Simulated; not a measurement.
# How long does B2GP-PLYP take for CH7GaN2?

CH7GaN2 has 11 atoms, and is taken here with a charge of +1 and with spin multiplicity 2. A run at the B2GP-PLYP/x2c-TZVPPall level (239 basis functions) took 32 s, on 4 threads of an Arm Neoverse V2. Every run below took under a minute.

Neighbour distances include: Ga–N 1.92 to 2.16 Å, C–N 1.43 to 1.49 Å, Ga–H 1.57 to 1.58 Å, N–H 1.01 Å. Single points, computed with an electronic-structure code. Settings: unrestricted. Hardware for each run: 4 threads of an Arm Neoverse V2.
- revPBE0 (def2-mTZVP, 114 functions): 2.3 s; energy −2076.20162 hartree
- B2GP-PLYP (x2c-TZVPPall, 239 functions; 12 frozen orbitals; also forces): 32 s; energy −2094.83545 hartree

No cost ratio is given, since the runs differ in settings.

The B2GP-PLYP/x2c-TZVPPall run was launched with `dft run in.yaml --threads 4 --pin off --events-out ev --progress --plain --max-ram 10444MiB`.

Times are wall-clock times, each measured once on a shared host, where other jobs can slow it. The times of the program are those of a development build of December 2026. Unless noted, its times include a search for a lower state from other starts. The results hold for the settings shown, and need not be converged.
